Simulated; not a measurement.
How long does CCSD(T) take for CH6ClInSi?

CH6ClInSi has 10 atoms, and is taken here with a charge of +1 and with spin multiplicity 2. A run at the CCSD(T)/def2-SVP level (106 basis functions) needed 2.2 min, on 1 thread of an Intel Xeon 6975P-C (Granite Rapids). Every run below took under five minutes.

Neighbour distances include: In–Cl 2.37 Å, In–Si 2.56 Å, In–C 2.14 Å, Si–H 1.48 to 1.49 Å. Single points, run with an electronic-structure code. Settings: def2-SVP (106 functions); unrestricted; core potential. Each run used 1 thread of an Intel Xeon 6975P-C (Granite Rapids).

Method   Energy (hartree)  Correlation energy (hartree)  Wall time  Notes
PBE      −980.58645        –                             11 s
SVWN5    −977.61688        –                             6.6 s
r²SCAN   −980.97559        –                             23 s
HF       −978.46340        –                             12 s
B3LYP    −981.09021        –                             15 s
PBE0     −980.65689        –                             15 s
ωB97X    −980.99462        –                             63 s
MP2      −978.90535        −0.44195                      16 s       15 frozen orbitals
CCSD(T)  −978.98791        −0.52451                      2.2 min    15 frozen orbitals

No ratio to PBE is drawn for the higher levels, because of different settings or searches for a lower state. MP2 gives 84 % of the correlation energy of CCSD(T).

The CCSD(T) run was launched with:
    dft run input.yaml --threads 1 --pin off --max-ram 2610MiB --events-out events.jsonl --progress --plain --runs-dir runs

Times are wall-clock times, each measured once on a host shared with other jobs, which makes it rough. The times of the program are those of a development build of December 2026. Unless noted, its times include a search for a lower state from other starts. The results hold for the settings shown, and need not be converged.
